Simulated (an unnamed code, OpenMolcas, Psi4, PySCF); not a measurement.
What PBE and CCSD(T) cost for CH3F

CH3F (SMILES CF) has 5 atoms, and is taken here as neutral and with spin multiplicity 3, which need not be its ground state. A run at the CCSD(T)/def2-TZVPP level (104 basis functions) took 2.1 min in the unnamed code, on 1 thread of an Arm Neoverse V1.

Neighbour distances: C–F 1.38 Å, C–H 1.09 Å. Single points, computed with the unnamed code. Settings: unrestricted. Hardware for each run: 1 thread of an Arm Neoverse V1.

Method    Basis                       Energy (hartree)  Correlation energy (hartree)  Wall time  Notes
PBE       def2-TZVPP (104 functions)  −139.32417        –                             29 s
revPBE    def2-TZVPP (104 functions)  −139.43080        –                             28 s
r²SCAN    def2-TZVPP (104 functions)  −139.39638        –                             72 s
HF        def2-TZVPP (104 functions)  −138.74309        –                             24 s
B3LYP     def2-TZVPP (104 functions)  −139.46930        –                             39 s
PBE0      def2-TZVPP (104 functions)  −139.31490        –                             41 s
ωB97M-V   def2-TZVPP (104 functions)  −139.39964        –                             4.4 min
B2PLYP    def2-TZVPP (104 functions)  −139.35937        –                             55 s       2 frozen orbitals
MP2       def2-TZVPP (104 functions)  −139.15135        −0.40825                      42 s       2 frozen orbitals
RPA@PBE   def2-TZVPP (104 functions)  −139.42989        −0.72948                      44 s       2 frozen orbitals
CCSD(T)   def2-TZVPP (104 functions)  −139.20308        −0.45998                      2.1 min    2 frozen orbitals
CCSDT     STO-3G (13 functions)       −136.85092        −0.06668                      1.4 s      2 frozen orbitals
CCSDT(Q)  STO-3G (13 functions)       −136.85094        −0.06670                      1.6 s      2 frozen orbitals
CCSDTQ    STO-3G (13 functions)       −136.85094        −0.06670                      62 s       2 frozen orbitals
full CI   STO-3G (13 functions)       −136.85093        –                             1.0 s      2 frozen orbitals

No ratio to PBE/def2-TZVPP is drawn for the higher levels, because of different settings or searches for a lower state. MP2/def2-TZVPP gives 89 % of the correlation energy of CCSD(T)/def2-TZVPP. The T1 diagnostic reaches 0.077, so coupled cluster is less dependable here than usual.

The geometry is the same as above. Single points, computed with Psi4 1.11. Settings: def2-TZVPP (104 functions); unrestricted.

Method  Energy (hartree)  Correlation energy (hartree)  Dipole (D)  Hardware                                             Notes
PBE     −139.32417        –                             1.27        1 thread, AMD EPYC 7R43 (Zen 3)
r²SCAN  −139.39639        –                             1.12        1 thread, Intel Xeon Platinum 8259CL (Cascade Lake)  also forces
HF      −138.74309        –                             0.50        1 thread, Intel Xeon 6975P-C (Granite Rapids)        also forces
B3LYP   −139.46918        –                             1.26        1 thread, Intel Xeon Platinum 8259CL (Cascade Lake)  also forces
B2PLYP  −139.35935        –                             –           1 thread, AMD EPYC 7R43 (Zen 3)                      2 frozen orbitals; density fitting for correlation
MP2     −139.15133        −0.40824                      –           1 thread, Intel Xeon 6975P-C (Granite Rapids)        2 frozen orbitals
MP3     −139.17155        −0.42847                      –           1 thread, AMD EPYC 7R43 (Zen 3)                      2 frozen orbitals
CCSD    −139.18720        −0.44412                      –           1 thread, Intel Xeon 6975P-C (Granite Rapids)        2 frozen orbitals

MP2 gives 92 % of the correlation energy of CCSD. The T1 diagnostic reaches 0.087, so coupled cluster is less dependable here than usual.

The geometry is the same as above. Single points, run with PySCF 2.14.0. Settings: def2-TZVPP (104 functions); unrestricted. Hardware for each run: 1 thread of an Intel Xeon 6975P-C (Granite Rapids).

Method  Energy (hartree)  Dipole (D)
PBE     −139.32417        1.27
r²SCAN  −139.39638        1.12
B3LYP   −139.46930        1.26

The geometry is the same as above. Single points, run with OpenMolcas 26.06. Settings: def2-TZVPP (104 functions); unrestricted. Hardware for each run: 1 thread of an Intel Xeon Platinum 8375C (Ice Lake).

Method  Energy (hartree)  Dipole (D)
PBE     −139.32417        1.27
r²SCAN  −139.39638        1.12
HF      −138.74309        0.50
B3LYP   −139.46930        1.26

The CCSD(T)/def2-TZVPP run was launched with:
    dft run run.yaml --threads 1 --pin off --max-ram 3480MiB --events-out events.jsonl --progress --plain --runs-dir runs

Times are wall-clock times, each measured once on a host shared with other jobs, which makes it rough. The unnamed code was a development build of December 2026, and later builds may differ in speed. Unless noted, its times include a search for a lower state from other starts. The results hold for the settings shown, and need not be converged.
